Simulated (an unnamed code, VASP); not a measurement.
The cost of calculations on PbGe2Sb2

The system is a crystal of composition PbGe2Sb2. A relaxation of cell and atoms at the r²SCAN+rVV10 level (10 atoms, 4×4×4 k mesh) finished in 1.7 min in the unnamed code, on 4 threads of an Arm Neoverse V2.

Starting cell: 10 atoms, space group Cmcm, edges of 8.489, 8.489 and 5.841 Å, angles of 90°, 90° and 137.4°, 28.48 Å³ per atom. Relaxation of cell and atoms, run with the unnamed code. Further output: fields on a grid. Settings: plane waves to 500 eV with PAW; a 4×4×4 k mesh; no spin polarisation. r²SCAN+rVV10 took 1.7 min on 4 threads of an Arm Neoverse V2. Result: relaxed volume 28.97 Å³/atom, no gap.

The cell is the same as at the start above. Single point with forces and stress, computed with VASP 6.6.1. Settings: plane waves to 500 eV with PAW (Ge_d, Pb_d, Sb); a 4×4×4 k mesh; no spin polarisation; PBEsol. Result: no gap, pressure 0.0 GPa, largest force 0.010 eV/Å.

The r²SCAN+rVV10 run was launched with:
    dft run input.yaml --threads 4 --pin off --max-ram 4608MiB --backend cpu --events-out ev --progress --plain --runs-dir out

Each time is the wall time of a single run on a host shared with other jobs, which makes it rough. The times of the unnamed code are those of a development build of December 2026. The results hold for the settings shown, and need not be converged.
